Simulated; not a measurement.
# B27As27F at 3 levels of theory: results, times and hardware

The system is a supercell of composition B27As27F. A run at the HSE06 level (55 atoms, 1×1×1 shifted k mesh) needed 40 s, on one NVIDIA H100 GPU and 2 threads of an AMD EPYC 7R13 (Zen 3). Every run below took under a minute.

Cell: 55 atoms, edges of 10.202 Å, angles of 60°, 13.65 Å³ per atom. Single points with forces, run with an electronic-structure code. Settings: spin-polarised; total moment held. Each run used one NVIDIA H100 GPU and 2 threads of an AMD EPYC 7R13 (Zen 3).
- PBE (plane waves to 420 eV with PAW (an earlier set); 2×2×2 shifted mesh): 9.0 s; no gap, largest force 0.246 eV/Å, net moment 1.00 μB
- r²SCAN (plane waves to 500 eV with PAW (an earlier set); 1×1×1 shifted mesh): 8.2 s; gap 0.12 eV, largest force 0.091 eV/Å, net moment 1.00 μB
- HSE06 (plane waves to 420 eV with PAW (an earlier set); 1×1×1 shifted mesh): 40 s; gap 0.38 eV, largest force 0.189 eV/Å, net moment 1.00 μB

No ratio to PBE is drawn for r²SCAN or HSE06, since the runs differ in settings. At one k point in this cell, the results of HSE06 may be off.

Each time is the wall time of a single run on a host shared with other jobs, which makes it rough. Other jobs may have used the GPU too. The program was a development build of December 2026, and later builds may differ in speed. With spin, its times can include a search for a lower state. Gaps lie between the cell's highest filled and lowest empty level on the k mesh. The 1×1×1 mesh is coarse, and a denser one would cost more. Results belong to these settings; their convergence is not shown here.
